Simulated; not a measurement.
# GeSiNH: results and run times by method

GeSiNH has 4 atoms, and is taken here with a charge of +1 and with spin multiplicity 2. A run at the CCSDT(Q)/cc-pVDZ level (64 basis functions) needed 3.2 min, on 1 thread of an Arm Neoverse V2. Every run below took under five minutes.

Neighbour distances: Ge–Si 2.42 Å, Si–N 1.57 Å, Ge–H 1.59 Å. Single points, computed with an electronic-structure code. Settings: unrestricted. Hardware for each run: 1 thread of an Arm Neoverse V2.

| Method | Basis | Energy (hartree) | Correlation energy (hartree) | Wall time | Notes |
| --- | --- | --- | --- | --- | --- |
| PBE | cc-pVDZ (64 functions) | −2420.84121 | – | 12 s |  |
| r²SCAN | cc-pVDZ (64 functions) | −2421.28586 | – | 29 s |  |
| HF | cc-pVDZ (64 functions) | −2418.88870 | – | 8.5 s |  |
| B3LYP | cc-pVDZ (64 functions) | −2421.42418 | – | 6.5 s |  |
| PBE0 | cc-pVDZ (64 functions) | −2420.90635 | – | 7.0 s |  |
| ωB97M-V | cc-pVDZ (64 functions) | −2421.20933 | – | 28 s |  |
| B2PLYP | cc-pVDZ (64 functions) | −2420.76541 | – | 8.0 s | 20 frozen orbitals |
| MP2 | STO-3G (33 functions) | −2391.43415 | −0.08281 | 3.8 s | no frozen orbitals; also forces |
| RPA@PBE | cc-pVDZ (64 functions) | −2419.34298 | −0.53129 | 17 s | 20 frozen orbitals |
| CCSD(T) | cc-pVDZ (64 functions) | −2419.22340 | −0.33470 | 95 s | 15 frozen orbitals |
| CCSDT(Q) | cc-pVDZ (64 functions) | −2419.21152 | −0.32281 | 3.2 min | 20 frozen orbitals |

No ratio to PBE/cc-pVDZ is drawn for the higher levels, because of different settings or searches for a lower state. ⟨S²⟩ of the unrestricted determinant reaches 1.45, against 0.75 for a pure spin state. The T1 diagnostic reaches 0.093, so coupled cluster is less dependable here than usual.

The CCSDT(Q)/cc-pVDZ run was launched with `dft run in.yaml --threads 1 --pin off --events-out ev --progress --plain --max-ram 2393MiB`.

Each time is the wall time of a single run on a host shared with other jobs, which makes it rough. The times of the program are those of a development build of December 2026. Unless noted, its times include a search for a lower state from other starts. The results hold for the settings shown, and need not be converged.
